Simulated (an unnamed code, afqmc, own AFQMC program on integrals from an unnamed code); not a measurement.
How long does AFQMC/CISD take for BH3Br?

BH3Br has 5 atoms, and is taken here as neutral and with spin multiplicity 2. A run at the AFQMC/CISD/cc-pVTZ level (115 basis functions) finished in 2.2 min in afqmc, on one NVIDIA H100 GPU and 2 threads of an AMD EPYC 7R13 (Zen 3), building on an earlier run.

Neighbour distances: Br–H 1.69 Å, B–H 1.19 to 1.40 Å. The geometry need not be a minimum. Single points, run with the unnamed code.

Method         Basis                       Energy (hartree)  Correlation energy (hartree)  Hardware                                           Notes
PBE            cc-pVDZ (56 functions)      −2600.23784       –                             1 thread, Arm Neoverse V2                          unrestricted
r²SCAN         cc-pVDZ (56 functions)      −2600.64182       –                             1 thread, Arm Neoverse V2                          unrestricted
HF             cc-pVDZ (56 functions)      −2598.72673       –                             1 thread, Arm Neoverse V2                          unrestricted
B3LYP          cc-pVDZ (56 functions)      −2600.71701       –                             1 thread, Arm Neoverse V2                          unrestricted
PBE0           cc-pVDZ (56 functions)      −2600.33813       –                             1 thread, Arm Neoverse V2                          unrestricted
ωB97M-V        cc-pVDZ (56 functions)      −2600.49858       –                             1 thread, Arm Neoverse V2                          unrestricted
B2PLYP         cc-pVDZ (56 functions)      −2600.20485       –                             1 thread, Arm Neoverse V2                          15 frozen orbitals; unrestricted
MP2            cc-pVDZ (56 functions)      −2598.94003       −0.21330                      1 thread, Arm Neoverse V2                          10 frozen orbitals; unrestricted
RPA@PBE        cc-pVDZ (56 functions)      −2599.08986       −0.38480                      1 thread, Arm Neoverse V2                          15 frozen orbitals; unrestricted
MRCISD+Q(3,3)  cc-pVDZ (56 functions)      −2598.96700       –                             1 thread, Arm Neoverse V2                          frozen core; restricted open-shell
CCSD(T)        cc-pVDZ (56 functions)      −2598.96721       −0.24048                      1 thread, Arm Neoverse V2                          15 frozen orbitals; unrestricted
CCSD(T)        def2-QZVPP (236 functions)  −2599.15491       −0.33797                      1 × NVIDIA H100 + 1 thread, AMD EPYC 7R13 (Zen 3)  15 frozen orbitals; unrestricted
CCSDT(Q)       cc-pVDZ (56 functions)      −2598.96829       −0.24155                      1 thread, Arm Neoverse V2                          15 frozen orbitals; unrestricted

No ratio to PBE/cc-pVDZ is drawn for the higher levels, because of different hardware or settings or searches for a lower state. CCSDT(Q)/cc-pVDZ lies 1.08 millihartree below CCSD(T)/cc-pVDZ.

The geometry is the same as above. Single point, run with afqmc (an in-house AFQMC program). Settings: cc-pVTZ (115 functions); unrestricted; 13 correlated electrons; integrals made beforehand. AFQMC/CISD (phaseless, with the CISD trial state; statistical error 0.21 millihartree; time includes a release of the constraint) took 2.2 min on one NVIDIA H100 GPU and 2 threads of an AMD EPYC 7R13 (Zen 3). Result: energy −2599.12756 hartree.

Another geometry was used too. Neighbour distances: Br–H 1.32 Å, B–H 1.19 Å. No bond of normal length joins HBr and BH2, which come within 1.61 Å. The geometry need not be a minimum. Single points, run with the unnamed code. Hardware for each run: 1 thread of an Intel Xeon 6975P-C (Granite Rapids).

Method   Basis                   Energy (hartree)  Notes
PBE      cc-pVDZ (56 functions)  −2600.20309       unrestricted
full CI  STO-3G (26 functions)   −2570.67135       15 frozen orbitals; restricted open-shell; also forces

The AFQMC/CISD/cc-pVTZ run was launched with:
    afqmc ham --method phaseless --trial cisd --walkers 900 --populations 20 --least-time 60 --time-step 0.005 --steps-per-block 50 --equilibration-blocks 28 --max-blocks 4000 --target-error 0.00021 --factor-cut 1e-05 --start spin_pure --seed 9618 --release-times 0.24,0.51,0.99,1.62,2.4 --release-step 0.03 --release-every 3 --taylor-order 6

Times are wall-clock times, each measured once on a shared host, where other jobs can slow it. Other jobs may have used the GPU too. The unnamed code was a development build of December 2026. The results hold for the settings shown, and need not be converged.
